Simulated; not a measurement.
Timings for GaSiNH4F2: LDA, CCSD(T) and more

GaSiNH4F2 (SMILES [NH2][Ga]([F])[SiH2]F) has 9 atoms, and is taken here as neutral and with spin multiplicity 1. A run at the CCSD(T)/def2-TZVPP level (239 basis functions) finished in 3.7 min, on 4 threads of an Arm Neoverse V1.

Neighbour distances include: Ga–Si 2.40 Å, Ga–F 1.77 Å, Ga–N 1.80 Å, Si–F 1.61 Å. Single points, computed with an electronic-structure code. Hardware for each run: 4 threads of an Arm Neoverse V1.

Method      Basis                       Energy (hartree)  Correlation energy (hartree)  HOMO–LUMO gap (eV)  Dipole (D)  Wall time  Notes
LDA         def2-TZVPP (239 functions)  −2465.52840       –                             4.45                –           1.3 s
revPBE-D4   def2-TZVPP (239 functions)  −2471.17567       –                             4.51                –           2.0 s
B97M-V      def2-TZVPP (239 functions)  −2470.92321       –                             4.83                –           9.5 s
r²SCAN-D4   def2-TZVPP (239 functions)  −2471.30467       –                             4.93                1.61        5.5 s      also forces
HSE06-D4    def2-TZVPP (239 functions)  −2470.80633       –                             5.81                –           3.7 s
PBE0-D4     def2-TZVPP (239 functions)  −2470.82469       –                             6.59                –           3.5 s
r²SCAN0-D4  def2-TZVPP (239 functions)  −2471.23905       –                             6.89                –           6.0 s
B2PLYP      def2-TZVPP (239 functions)  −2470.82208       –                             –                   –           6.0 s      17 frozen orbitals
MP2         def2-QZVPP (450 functions)  −2469.54668       −1.38106                      –                   –           22 s       17 frozen orbitals
RPA@PBE     def2-TZVPP (239 functions)  −2469.66591       −1.64934                      –                   –           7.0 s      17 frozen orbitals
CCSD(T)     def2-TZVPP (239 functions)  −2469.21660       −1.11332                      –                   –           3.7 min    17 frozen orbitals

With matching settings and hardware, B2PLYP/def2-TZVPP took about 4.6 times as long as LDA/def2-TZVPP, RPA@PBE/def2-TZVPP about 5.4 times and CCSD(T)/def2-TZVPP about 170 times. No ratio to LDA/def2-TZVPP is drawn for r²SCAN-D4/def2-TZVPP or MP2/def2-QZVPP, since the runs differ in settings.

The CCSD(T)/def2-TZVPP run was launched with:
    dft run in.yaml --threads 4 --pin off --events-out ev --progress --plain --max-ram 10444MiB

Times are wall-clock times, each measured once on a host shared with other jobs, which makes it rough. The times of the program are those of a development build of December 2026. Unless noted, its times include a search for a lower state from other starts. The results hold for the settings shown, and need not be converged.
